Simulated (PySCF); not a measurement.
# C4H3F3: results and run times by method

C4H3F3 has 10 atoms, and is taken here as neutral and with spin multiplicity 3, which need not be its ground state. A run at the PBE0-D3(BJ)/ma-def2-TZVP level (263 basis functions) needed 65 s in PySCF, on 1 thread of an Intel Xeon at 2.5 GHz. Every run below took under five minutes.

Neighbour distances: C–F 1.32 to 1.33 Å, C–C 1.29 to 1.49 Å, C–H 1.08 to 1.24 Å. Single points, computed with PySCF 2.14.0 (with in-house routines). Settings: unrestricted; density fitting. Each run used 1 thread of an Intel Xeon at 2.5 GHz.
- BLYP-D3(BJ) (def2-SV(P), 104 functions): 47 s; energy −453.09917 hartree, dipole 2.13 D
- PBE0-D3(BJ) (ma-def2-TZVP, 263 functions): 65 s; energy −453.26158 hartree, dipole 2.50 D

No cost ratio is given, since the runs differ in settings.

Each time is the wall time of a single run on a shared host, where other jobs can slow it. Results belong to these settings; their convergence is not shown here.
